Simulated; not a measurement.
# The cost of calculations on CH7InOSSi

CH7InOSSi (SMILES C[Si](O)(S)[InH2]) has 12 atoms, and is taken here as neutral and with spin multiplicity 1. A run at the CCSD(T)/def2-SVP level (125 basis functions) finished in 13 s, on 4 threads of an Arm Neoverse V1.

Neighbour distances include: In–Si 2.57 Å, Si–S 2.16 Å, Si–O 1.66 Å, Si–C 1.87 Å. Single points, run with an electronic-structure code. Settings: core potential. Hardware for each run: 4 threads of an Arm Neoverse V1.

| Method | Basis | Energy (hartree) | Correlation energy (hartree) | HOMO–LUMO gap (eV) | Dipole (D) | Wall time | Notes |
| --- | --- | --- | --- | --- | --- | --- | --- |
| LDA | def2-TZVPP (294 functions) | −991.71990 | – | 2.94 | – | 2.0 s |  |
| revPBE-D4 | def2-TZVPP (294 functions) | −995.41698 | – | 3.15 | – | 3.1 s |  |
| B97M-V | def2-TZVPP (294 functions) | −995.32113 | – | 3.36 | – | 15 s |  |
| r²SCAN-D4 | def2-TZVPP (294 functions) | −995.46997 | – | 3.53 | 1.45 | 7.5 s | also forces |
| BHLYP-D4 | def2-TZVPP (294 functions) | −995.37960 | – | 6.45 | – | 6.0 s |  |
| HSE06-D4 | def2-TZVPP (294 functions) | −995.10653 | – | 4.09 | – | 6.0 s |  |
| PBE0-D4 | def2-TZVPP (294 functions) | −995.12868 | – | 4.84 | – | 5.5 s |  |
| B2PLYP | def2-TZVPP (294 functions) | −994.95643 | – | – | – | 9.5 s | 16 frozen orbitals |
| MP2 | def2-TZVPP (294 functions) | −993.64091 | −1.01098 | – | – | 6.5 s | 16 frozen orbitals |
| RPA@PBE | def2-TZVPP (294 functions) | −994.18182 | −1.62560 | – | – | 9.5 s | 16 frozen orbitals |
| CCSD(T) | def2-SVP (125 functions) | −992.96240 | −0.72913 | – | – | 13 s | 16 frozen orbitals |

At the same numerical settings on the same kind of machine, B2PLYP/def2-TZVPP took about 4.6 times as long as LDA/def2-TZVPP, MP2/def2-TZVPP about 3.2 times and RPA@PBE/def2-TZVPP about 4.6 times. No ratio to LDA/def2-TZVPP is drawn for r²SCAN-D4/def2-TZVPP or CCSD(T)/def2-SVP, since the runs differ in settings.

The CCSD(T)/def2-SVP run was launched with `dft run in.yaml --threads 4 --pin off --events-out ev --progress --plain --max-ram 10444MiB`.

Each time is the wall time of a single run on a host shared with other jobs, which makes it rough. The times of the program are those of a development build of December 2026. Unless noted, its times include a search for a lower state from other starts. Results belong to these settings; their convergence is not shown here.
